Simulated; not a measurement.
# The cost of calculations on Si4H8O4

Si4H8O4 has 16 atoms, and is taken here as neutral and with spin multiplicity 3, which need not be its ground state. A run at the PBE0-D4/def2-TZVP level (320 basis functions) finished in 2.3 min, on 4 threads of an Arm Neoverse V1. Every run below took under five minutes.

Neighbour distances: Si–O 1.65 Å, Si–H 1.49 Å. Single points, computed with an electronic-structure code. Settings: def2-TZVP (320 functions); unrestricted; no search from other starts. Each one ran with 4 threads of an Arm Neoverse V1.

| Method | Energy (hartree) | Wall time | Notes |
| --- | --- | --- | --- |
| PBE-D4 | −1463.08645 | 29 s | started from an earlier run |
| r²SCAN-D4 | −1463.75210 | 61 s | started from an earlier run |
| PBE0-D4 | −1463.17382 | 2.3 min |  |

No ratio to PBE-D4 is drawn for r²SCAN-D4 or PBE0-D4, because of different settings or a start from an earlier run.

The PBE0-D4 run was launched with `dft run in.yaml --threads 4 --pin off --events-out ev --progress --plain --max-ram 4787MiB`.

Times are wall-clock times, each measured once on a host shared with other jobs, which makes it rough. The times of the program are those of a development build of December 2026. Results belong to these settings; their convergence is not shown here.
